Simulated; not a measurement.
# CuGa63As64: results and run times by method

The system is a supercell of composition CuGa63As64. A run at the HSE06 level (128 atoms, 1×1×1 shifted k mesh) needed 14 min, on one NVIDIA GB300 GPU and 8 threads of an Arm Neoverse V2.

Cell: 128 atoms, edges of 16.009 Å, angles of 60°, 22.67 Å³ per atom. Single point with forces, populations and analysis of states, computed with an electronic-structure code. Settings: plane waves to 420 eV with PAW; a 1×1×1 shifted k mesh; spin-polarised; symmetry off. HSE06 took 14 min on one NVIDIA GB300 GPU and 8 threads of an Arm Neoverse V2. Result: largest force 0.321 eV/Å.

At one k point in this cell, the results of HSE06 may be off.

Starting cell: 128 atoms, edges of 16.009 Å, angles of 60°, 22.67 Å³ per atom. Its atoms' positions may differ from those above. Relaxation of the atoms, run with an electronic-structure code. Further output: populations. Settings: plane waves to 420 eV with PAW; a 1×1×1 shifted k mesh; spin-polarised; symmetry off. PBEsol took 41 s on one NVIDIA GB300 GPU and 8 threads of an Arm Neoverse V2. Result: gap 0.08 eV, net moment 1.91 μB.

The HSE06 run was launched with `dft run in.yaml --threads 8 --pin off --max-ram 118750MiB --runs-dir r --events-out ev --progress --plain --backend cuda --devices 0,`.

Each time is the wall time of a single run on a host shared with other jobs, which makes it rough. Other jobs may have used the GPU too. The times of the program are those of a development build of December 2026. With spin, its times can include a search for a lower state. Gaps lie between the cell's highest filled and lowest empty level on the k mesh. Results belong to these settings; their convergence is not shown here.
